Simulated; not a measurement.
The cost of calculations on CH9GeNOSi

CH9GeNOSi (SMILES CO[SiH2][NH][GeH3]) has 14 atoms, and is taken here as neutral and with spin multiplicity 1. A run at the CCSD(T)/def2-TZVPP level (309 basis functions) needed 12 s, on one NVIDIA H100 GPU and 2 threads of an AMD EPYC 7R13 (Zen 3).

Neighbour distances include: Ge–N 1.84 Å, Si–O 1.65 Å, Si–N 1.70 Å, C–O 1.41 Å. Single points, run with an electronic-structure code. Hardware for each run: one NVIDIA H100 GPU and 2 threads of an AMD EPYC 7R13 (Zen 3).

Method     Basis                       Energy (hartree)  Correlation energy (hartree)  HOMO–LUMO gap (eV)  Dipole (D)  Wall time  Notes
PBE-D4     def2-TZVPP (309 functions)  −2539.46165       –                             5.65                0.27        9.0 s      also forces
r²SCAN-D4  def2-TZVPP (309 functions)  −2540.00927       –                             6.34                0.27        17 s       also forces
PBE0-D4    def2-TZVPP (309 functions)  −2539.56159       –                             7.86                –           15 s
ωB97M-V    def2-TZVPP (309 functions)  −2539.92005       –                             11.81               0.24        16 s       also forces
ωB97X-V    def2-TZVPP (309 functions)  −2539.85017       –                             12.24               –           13 s
B2PLYP     def2-TZVPP (309 functions)  −2539.51568       –                             –                   –           11 s       17 frozen orbitals
MP2        def2-QZVPP (600 functions)  −2538.26794       −1.32884                      –                   –           11 s       17 frozen orbitals
CCSD(T)    def2-TZVPP (309 functions)  −2537.97344       −1.09488                      –                   –           12 s       17 frozen orbitals

No ratio to PBE-D4/def2-TZVPP is drawn for the higher levels, because of different settings or a GPU on a shared host. A busy host probably lengthened several of these runs.

The CCSD(T)/def2-TZVPP run was launched with:
    dft run in.yaml --threads 2 --pin off --events-out ev --progress --plain --max-ram 32768MiB --backend cuda --devices 0, --max-vram 18GiB

Each time is the wall time of a single run on a shared host, where other jobs can slow it. Other jobs may have used the GPU too. The program was a development build of December 2026, and later builds may differ in speed. Unless noted, its times include a search for a lower state from other starts. The results hold for the settings shown, and need not be converged.
